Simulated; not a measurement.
# The cost of calculations on C2FNaO

C2FNaO has 5 atoms, and is taken here as neutral and with spin multiplicity 3, which need not be its ground state. A run at the PBE0/def2-TZVPD level (189 basis functions) finished in 72 s, on 1 thread of an AMD EPYC (Zen 3).

Neighbour distances include: Na–O 2.45 Å, Na–C 2.37 to 2.41 Å, C–F 1.34 Å, C–O 1.22 Å. Single point, computed with an electronic-structure code. Settings: def2-TZVPD (189 functions); unrestricted. PBE0 took 72 s on 1 thread of an AMD EPYC (Zen 3). Result: energy −413.16611 hartree.

Another geometry was used too. Neighbour distances include: Na–O 1.93 Å, Na–C 2.21 to 2.56 Å, C–F 1.35 Å, C–O 1.23 Å. Single point, computed with an electronic-structure code. Settings: def2-SVP (71 functions); unrestricted; no search from other starts. r²SCAN-D4 took 10 s on 1 thread of an AMD EPYC (Zen 3). Result: energy −413.00419 hartree.

The PBE0/def2-TZVPD run was launched with `dft run input.yaml --threads 1 --pin off --max-ram 2610MiB --events-out events.jsonl --progress --plain --runs-dir runs`.

Each time is the wall time of a single run on a host shared with other jobs, which makes it rough. The times of the program are those of a development build of December 2026. Unless noted, its times include a search for a lower state from other starts. Results belong to these settings; their convergence is not shown here.
